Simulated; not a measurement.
# What HF and r²SCAN cost for C2H4F3Si

C2H4F3Si (SMILES F.[CH][CH][SiH](F)F) has 10 atoms, and is taken here as neutral and with spin multiplicity 2. A run at the r²SCAN-D4/def2-SVP level (108 basis functions) needed 4.2 s, on 2 threads of an Arm Neoverse V1. Every run below took under ten seconds.

Neighbour distances include: Si–F 1.60 to 1.62 Å, Si–C 1.88 Å, C–C 1.29 Å, Si–H 1.44 Å. No bond of normal length joins C2H3F2Si and HF, which come within 1.85 Å. Single points, computed with an electronic-structure code. Settings: unrestricted. Each one ran with 2 threads of an Arm Neoverse V1.

| Method | Basis | Energy (hartree) | Wall time | Notes |
| --- | --- | --- | --- | --- |
| r²SCAN-D4 | def2-SVP (108 functions) | −667.07387 | 4.2 s | no search from other starts |
| HF | STO-3G (38 functions) | −656.75717 | 0.26 s |  |

No ratio is drawn from the two times, since the runs differ in settings. ⟨S²⟩ of the unrestricted determinant reaches 1.08, against 0.75 for a pure spin state.

The r²SCAN-D4/def2-SVP run was launched with `dft run input.yaml --threads 2 --pin off --max-ram 4350MiB --events-out events.jsonl --progress --plain --runs-dir runs`.

Times are wall-clock times, each measured once on a shared host, where other jobs can slow it. The times of the program are those of a development build of December 2026. Unless noted, its times include a search for a lower state from other starts. Results belong to these settings; their convergence is not shown here.
